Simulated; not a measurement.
# How long does HSE06 take for TlAlSe2?

The system is a crystal of composition TlAlSe2. A run at the HSE06 level (4 atoms, 4×4×4 k mesh) finished in 44 s, on 2 threads of an Arm Neoverse V1.

Cell: 4 atoms, space group P4/mmm, edges of 4.120, 4.120 and 5.682 Å, angles of 90°, 24.11 Å³ per atom. Single points with forces and stress, run with an electronic-structure code. Settings: no spin polarisation. Each run used 2 threads of an Arm Neoverse V1.

| Method | Basis | k mesh | Gap (eV) | Pressure (GPa) | Wall time | Notes |
| --- | --- | --- | --- | --- | --- | --- |
| PBE | PAW, 420 eV | 6×6×4 | none | 1.2 | 5.5 s | also bands on a path and fields on a grid |
| r²SCAN | PAW, 500 eV | 6×6×4 | none | 0.0 | 8.4 s | also bands on a path |
| HSE06 | PAW, 420 eV | 4×4×4 | none | −1.1 | 44 s |  |

No ratio to PBE is drawn for r²SCAN or HSE06, since the runs differ in settings.

Starting cell: 4 atoms, space group P4/mmm, edges of 4.140, 4.140 and 5.746 Å, angles of 90°, 24.62 Å³ per atom. Relaxation of cell and atoms, computed with an electronic-structure code. Further output: fields on a grid. Settings: plane waves to 500 eV with PAW; a 6×6×4 k mesh; no spin polarisation. r²SCAN took 37 s on 2 threads of an Arm Neoverse V1. Result: relaxed volume 24.11 Å³/atom, no gap.

The HSE06 run was launched with `dft run input.yaml --threads 2 --pin off --max-ram 2211MiB --backend cpu --events-out ev --progress --plain --runs-dir out`.

Times are wall-clock times, each measured once on a host shared with other jobs, which makes it rough. The program was a development build of December 2026, and later builds may differ in speed. Results belong to these settings; their convergence is not shown here.
